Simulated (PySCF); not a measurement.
# Timings for C3H7BS2: PBE, B3LYP and more

C3H7BS2 (SMILES CB1SCCS1) has 13 atoms, and is taken here as neutral and with spin multiplicity 1. An NMR calculation at the B3LYP/pcSseg-1 level (151 basis functions) took 15 s in PySCF, on 1 thread of an Arm Neoverse V1. Every run below took under a minute.

Neighbour distances include: C–S 1.83 Å, B–S 1.80 Å, C–C 1.51 Å, B–C 1.57 Å. NMR calculations, run with PySCF 2.14.0 (with in-house routines). Settings: pcSseg-1 (151 functions); density fitting. Hardware for each run: 1 thread of an Arm Neoverse V1.
- B97-D: 21 s; mean C shielding 148.3 ppm, mean H shielding 29.26 ppm, HOMO–LUMO gap 4.58 eV
- PBE: 22 s; mean C shielding 149.0 ppm, mean H shielding 29.03 ppm, HOMO–LUMO gap 4.43 eV
- B3LYP: 15 s; mean C shielding 149.1 ppm, mean H shielding 29.30 ppm, HOMO–LUMO gap 6.07 eV
- PBE0: 14 s; mean C shielding 155.1 ppm, mean H shielding 29.16 ppm, HOMO–LUMO gap 6.46 eV
- WP04: 16 s; mean C shielding 140.7 ppm, mean H shielding 29.54 ppm, HOMO–LUMO gap 5.65 eV

With matching settings and hardware, B3LYP took about 0.65 times as long as PBE. A ratio under one can come from fewer iterations or a quieter host. No ratio to PBE is drawn for PBE0 or WP04, because of possibly different loads on the hosts.

Times are wall-clock times, each measured once on a shared host, where other jobs can slow it. The results hold for the settings shown, and need not be converged.
